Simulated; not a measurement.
# AlSn: results and run times by method

The system is a crystal of composition AlSn. A run at the r²SCAN level (8 atoms, 10×10×2 k mesh) took 19 s, on 1 thread of an Intel Xeon 6975P-C (Granite Rapids).

Cell: 8 atoms, space group P4/nmm, edges of 3.095, 3.095 and 18.824 Å, angles of 90°, 22.53 Å³ per atom. Single points with forces and stress, run with an electronic-structure code. Settings: no spin polarisation. Each one ran with 1 thread of an Intel Xeon 6975P-C (Granite Rapids).

| Method | Basis | k mesh | Gap (eV) | Pressure (GPa) | Largest force (eV/Å) | Wall time |
| --- | --- | --- | --- | --- | --- | --- |
| PBE | PAW, 420 eV | 8×8×2 | none | 0.1 | 0.091 | 9.8 s |
| r²SCAN | PAW, 500 eV | 10×10×2 | none | −1.9 | 0.142 | 19 s |

No ratio is drawn from the two times, since the runs differ in settings.

The r²SCAN run was launched with `dft run input.yaml --threads 1 --pin off --max-ram 2560MiB --backend cpu --events-out ev --progress --plain --runs-dir out`.

Each time is the wall time of a single run on a shared host, where other jobs can slow it. The program was a development build of December 2026, and later builds may differ in speed. Results belong to these settings; their convergence is not shown here.
